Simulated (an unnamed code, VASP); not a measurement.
PtTl2S3: PBEsol and r²SCAN

The system is a crystal of composition PtTl2S3. A relaxation of cell and atoms at the r²SCAN+rVV10 level (6 atoms, 6×6×4 k mesh) needed 4.5 min in the unnamed code, on 2 threads of an Arm Neoverse V2.

Starting cell: 6 atoms, space group Pm, edges of 4.263, 4.722 and 7.314 Å, angles of 90°, 95.7° and 90°, 24.42 Å³ per atom. Relaxation of cell and atoms, computed with the unnamed code. Settings: plane waves to 500 eV with PAW; a 6×6×4 k mesh; no spin polarisation. r²SCAN+rVV10 took 4.5 min on 2 threads of an Arm Neoverse V2. Result: relaxed volume 25.14 Å³/atom, no gap.

The cell is the same as at the start above. Single point with forces and stress, run with VASP 6.6.1. Settings: plane waves to 500 eV with PAW (Pt, S, Tl_d); a 4×6×4 k mesh; no spin polarisation; PBEsol. Result: no gap, pressure −0.1 GPa, largest force 0.105 eV/Å.

The r²SCAN+rVV10 run was launched with:
    dft run input.yaml --threads 2 --pin off --max-ram 2211MiB --backend cpu --events-out ev --progress --plain --runs-dir out

Times are wall-clock times, each measured once on a host shared with other jobs, which makes it rough. The unnamed code was a development build of December 2026, and later builds may differ in speed. Results belong to these settings; their convergence is not shown here.
